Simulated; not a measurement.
# Ta36BN60: results and run times by method

The system is a supercell of composition Ta36BN60. A run at the r²SCAN level (97 atoms, 1×1×1 k mesh) needed 34 s, on 8 threads of an Intel Xeon Platinum 8375C (Ice Lake).

Cell: 97 atoms, edges of 11.632, 10.924 and 10.235 Å, angles of 90°, 90° and 110.8°, 12.53 Å³ per atom. Single points with forces, run with an electronic-structure code. Settings: spin-polarised; total moment held. Hardware for each run: 8 threads of an Intel Xeon Platinum 8375C (Ice Lake).
- PBEsol (plane waves to 420 eV with PAW (an earlier set); 2×2×2 shifted mesh; started from an earlier run; also populations, field gradients and analysis of states): 2.5 min; gap 0.02 eV, largest force 0.406 eV/Å, net moment 1.00 μB
- r²SCAN (plane waves to 500 eV with PAW (an earlier set); 1×1×1 mesh): 34 s; gap 0.11 eV, largest force 0.270 eV/Å, net moment 1.00 μB

No ratio is drawn from the two times, since the runs differ in settings.

The r²SCAN run was launched with `dft run input.yaml --threads 8 --pin off --max-ram 19783MiB --backend cpu --events-out ev --progress --plain --runs-dir out`.

Each time is the wall time of a single run on a shared host, where other jobs can slow it. The times of the program are those of a development build of December 2026. With spin, its times can include a search for a lower state. Gaps lie between the cell's highest filled and lowest empty level on the k mesh. The results hold for the settings shown, and need not be converged.
